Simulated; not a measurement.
# W3Cl: results and run times by method

The system is a crystal of composition W3Cl. A run at the r²SCAN level (4 atoms, 14×14×4 k mesh) finished in 42 s, on 1 thread of an Arm Neoverse V1. Every run below took under five minutes.

Cell: 4 atoms, space group Cmmm, edges of 2.837, 2.837 and 8.880 Å, angles of 90°, 90° and 112.6°, 16.49 Å³ per atom. Single points with forces and stress, computed with an electronic-structure code. Settings: a 14×14×4 k mesh; no spin polarisation. Each one ran with 1 thread of an Arm Neoverse V1.

| Method | Basis | Gap (eV) | Pressure (GPa) | Largest force (eV/Å) | Wall time | Notes |
| --- | --- | --- | --- | --- | --- | --- |
| PBE | PAW, 420 eV | none | 0.0 | 0.001 | 85 s | also bands on a path, DOS, Bader charges and populations |
| r²SCAN | PAW, 500 eV | none | −3.1 | 0.170 | 42 s |  |

No cost ratio is given, since the runs differ in settings.

The r²SCAN run was launched with `dft run input.yaml --threads 1 --pin off --max-ram 2560MiB --backend cpu --events-out ev --progress --plain --runs-dir out`.

Times are wall-clock times, each measured once on a host shared with other jobs, which makes it rough. The program was a development build of December 2026, and later builds may differ in speed. The results hold for the settings shown, and need not be converged.
